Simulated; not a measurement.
# The cost of calculations on C2H5FGeO

C2H5FGeO (SMILES C[CH]1[O][GeH]1[F]) has 10 atoms, and is taken here as neutral and with spin multiplicity 1. A run at the CCSD(T)/def2-TZVPP level (242 basis functions) finished in 3.9 min, on 4 threads of an Arm Neoverse V1.

Neighbour distances include: Ge–F 1.73 Å, Ge–O 1.81 Å, Ge–C 1.90 Å, C–O 1.44 Å. Single points, run with an electronic-structure code. Hardware for each run: 4 threads of an Arm Neoverse V1.

| Method | Basis | Energy (hartree) | Correlation energy (hartree) | HOMO–LUMO gap (eV) | Dipole (D) | Wall time | Notes |
| --- | --- | --- | --- | --- | --- | --- | --- |
| PBE-D4 | def2-TZVPP (242 functions) | −2330.81209 | – | 4.26 | 2.77 | 2.5 s | also forces |
| r²SCAN-D4 | def2-TZVPP (242 functions) | −2331.26765 | – | 4.68 | 2.86 | 4.7 s | also forces |
| PBE0-D4 | def2-TZVPP (242 functions) | −2330.86914 | – | 6.33 | – | 3.1 s |  |
| ωB97M-V | def2-TZVPP (242 functions) | −2331.19320 | – | 10.41 | 2.98 | 12 s | also forces |
| ωB97X-V | def2-TZVPP (242 functions) | −2331.12480 | – | 10.68 | – | 8.0 s |  |
| B2PLYP | def2-TZVPP (242 functions) | −2330.85633 | – | – | – | 5.5 s | 13 frozen orbitals |
| MP2 | def2-QZVPP (467 functions) | −2329.87596 | −1.41211 | – | – | 26 s | 13 frozen orbitals |
| CCSD(T) | def2-TZVPP (242 functions) | −2329.55199 | −1.14275 | – | – | 3.9 min | 13 frozen orbitals |

With matching settings and hardware, r²SCAN-D4/def2-TZVPP took about 1.9 times as long as PBE-D4/def2-TZVPP, and ωB97M-V/def2-TZVPP about 4.6 times. No ratio to PBE-D4/def2-TZVPP is drawn for the other higher levels, since the runs differ in settings.

The CCSD(T)/def2-TZVPP run was launched with `dft run in.yaml --threads 4 --pin off --events-out ev --progress --plain --max-ram 10444MiB`.

Each time is the wall time of a single run on a shared host, where other jobs can slow it. The times of the program are those of a development build of December 2026. Unless noted, its times include a search for a lower state from other starts. The results hold for the settings shown, and need not be converged.
